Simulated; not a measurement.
# CH2Cr at 11 levels of theory: results, times and hardware

CH2Cr has 4 atoms, and is taken here with a charge of +1 and with spin multiplicity 4, which need not be its ground state. A run at the CCSDT(Q)/def2-SVP level (55 basis functions) finished in 1.8 min, on 1 thread of an Arm Neoverse V2.

Neighbour distances: Cr–C 1.99 Å, C–H 1.09 Å. Single points, computed with an electronic-structure code. Settings: def2-SVP (55 functions); unrestricted. Hardware for each run: 1 thread of an Arm Neoverse V2.

| Method | Energy (hartree) | Correlation energy (hartree) | Wall time | Notes |
| --- | --- | --- | --- | --- |
| PBE | −1082.94826 | – | 19 s |  |
| B97M-V | −1082.98628 | – | 78 s |  |
| r²SCAN | −1083.19603 | – | 34 s |  |
| HF | −1081.88734 | – | 6.5 s |  |
| B3LYP | −1083.25921 | – | 9.5 s |  |
| PBE0 | −1082.97969 | – | 9.5 s |  |
| ωB97M-V | −1083.14364 | – | 47 s |  |
| B2PLYP | −1082.90818 | – | 18 s | 10 frozen orbitals |
| RPA@PBE | −1082.21034 | −0.39548 | 20 s | 10 frozen orbitals |
| CCSD(T) | −1082.09929 | −0.21195 | 21 s | 10 frozen orbitals |
| CCSDT(Q) | −1082.10459 | −0.21725 | 1.8 min | 10 frozen orbitals |

No ratio to PBE is drawn for the higher levels, because of searches for a lower state. ⟨S²⟩ of the unrestricted determinant reaches 4.81, against 3.75 for a pure spin state. CCSDT(Q) lies 5.30 millihartree below CCSD(T). The T1 diagnostic reaches 0.062, so coupled cluster is less dependable here than usual.

The CCSDT(Q) run was launched with `dft run in.yaml --threads 1 --pin off --events-out ev --progress --plain --max-ram 2393MiB`.

Each time is the wall time of a single run on a shared host, where other jobs can slow it. The times of the program are those of a development build of December 2026. Unless noted, its times include a search for a lower state from other starts. The results hold for the settings shown, and need not be converged.
